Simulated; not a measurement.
# GaB63N64 at 3 levels of theory: results, times and hardware

The system is a supercell of composition GaB63N64 with a charge of +1 per cell. A run at the HSE06 level (128 atoms, 1×1×1 shifted k mesh) needed 55 s, on one NVIDIA H100 GPU and 4 threads of an AMD EPYC 7R13 (Zen 3), building on an earlier run. Every run below took under a minute.

Cell: 128 atoms, edges of 9.953, 9.953 and 12.991 Å, angles of 90°, 90° and 120°, 8.71 Å³ per atom. Single points with forces, run with an electronic-structure code. Settings: spin-polarised; total moment held. Each one ran with one NVIDIA H100 GPU and 4 threads of an AMD EPYC 7R13 (Zen 3).
- PBE (plane waves to 420 eV with PAW (an earlier set); 2×2×2 shifted mesh; started from an earlier run; also populations, field gradients and analysis of states): 23 s; no gap, largest force 0.099 eV/Å, net moment 1.00 μB
- r²SCAN (plane waves to 500 eV with PAW (an earlier set); 1×1×1 shifted mesh): 8.4 s; gap 0.13 eV, largest force 0.210 eV/Å, net moment 1.00 μB
- HSE06 (plane waves to 420 eV with PAW (an earlier set); 1×1×1 shifted mesh; started from an earlier run; also populations, field gradients and analysis of states): 55 s; gap 0.35 eV, largest force 0.227 eV/Å, net moment 1.00 μB

No ratio to PBE is drawn for r²SCAN or HSE06, since the runs differ in settings. At one k point in this cell, the results of HSE06 may be off.

Each time is the wall time of a single run on a shared host, where other jobs can slow it. Other jobs may have used the GPU too. The program was a development build of December 2026, and later builds may differ in speed. With spin, its times can include a search for a lower state. Gaps lie between the cell's highest filled and lowest empty level on the k mesh. The 1×1×1 mesh is coarse, and a denser one would cost more. Results belong to these settings; their convergence is not shown here.
